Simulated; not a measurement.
# Timings for Cd5Zn3S8: PBEsol and HSE06

The system is a periodic cell of composition Cd5Zn3S8. A run at the HSE06 level (64 atoms, 1×1×1 k mesh) took 24 s, on one NVIDIA GB200 GPU and 8 threads of an Arm Neoverse V2.

Cell: 64 atoms, space group P1, edges of 11.292 Å, angles of 90°, 22.50 Å³ per atom. Single point with forces, populations and analysis of states, run with an electronic-structure code. Settings: plane waves to 420 eV with PAW; a 1×1×1 k mesh; no spin polarisation. HSE06 took 24 s on one NVIDIA GB200 GPU and 8 threads of an Arm Neoverse V2. Result: gap 2.52 eV, largest force 0.110 eV/Å.

Starting cell: 64 atoms, space group P1, edges of 11.293 Å, angles of 90°, 22.50 Å³ per atom. Relaxation of the atoms and part of the cell, computed with an electronic-structure code. Further output: populations. Settings: plane waves to 420 eV with PAW; a 1×1×1 shifted k mesh; no spin polarisation; symmetry off. PBEsol took 4.9 s on one NVIDIA GB200 GPU and 8 threads of an Arm Neoverse V2. Result: relaxed volume 22.50 Å³/atom, gap 2.27 eV.

The HSE06 run was launched with `dft run in.yaml --threads 8 --pin off --max-ram 118750MiB --runs-dir r --events-out ev --progress --plain --backend cuda --devices 0, --max-vram 170GiB`.

Each time is the wall time of a single run on a host shared with other jobs, which makes it rough. Other jobs may have used the GPU too. The times of the program are those of a development build of December 2026. Gaps are read on the k mesh, which can miss the band edges. The results hold for the settings shown, and need not be converged.
